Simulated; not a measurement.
# The cost of calculations on Cu2S2

Cu2S2 has 4 atoms, and is taken here as neutral and with spin multiplicity 3, which need not be its ground state. A run at the PBE0-D4/def2-TZVP level (164 basis functions) needed 8.0 s, on 4 threads of an Arm Neoverse V1, building on an earlier run. Every run below took under a minute.

Neighbour distances: Cu–Cu 2.42 Å, Cu–S 2.17 Å. Single points, run with an electronic-structure code. Settings: unrestricted; no search from other starts. Each run used 4 threads of an Arm Neoverse V1.

| Method | Basis | Energy (hartree) | Wall time | Notes |
| --- | --- | --- | --- | --- |
| PBE-D4 | def2-TZVP (164 functions) | −4076.72943 | 3.7 s | started from an earlier run |
| r²SCAN-D4 | def2-TZVP (164 functions) | −4077.46786 | 12 s | started from an earlier run |
| HF | STO-3G (54 functions) | −4027.46578 | 4.8 s |  |
| CAM-B3LYP-D4 | def2-TZVP (164 functions) | −4077.73677 | 21 s | started from an earlier run |
| PBE0-D4 | def2-TZVP (164 functions) | −4076.75583 | 8.0 s | started from an earlier run |
| r²SCANh-D4 | def2-TZVP (164 functions) | −4077.40922 | 12 s | started from an earlier run |

No ratio to PBE-D4/def2-TZVP is drawn for the higher levels, because of a start from an earlier run. ⟨S²⟩ of the unrestricted determinant reaches 3.77, against 2.00 for a pure spin state.

The PBE0-D4/def2-TZVP run was launched with `dft run in.yaml --threads 4 --pin off --events-out ev --progress --plain --max-ram 4787MiB`.

Each time is the wall time of a single run on a shared host, where other jobs can slow it. The program was a development build of December 2026, and later builds may differ in speed. Results belong to these settings; their convergence is not shown here.
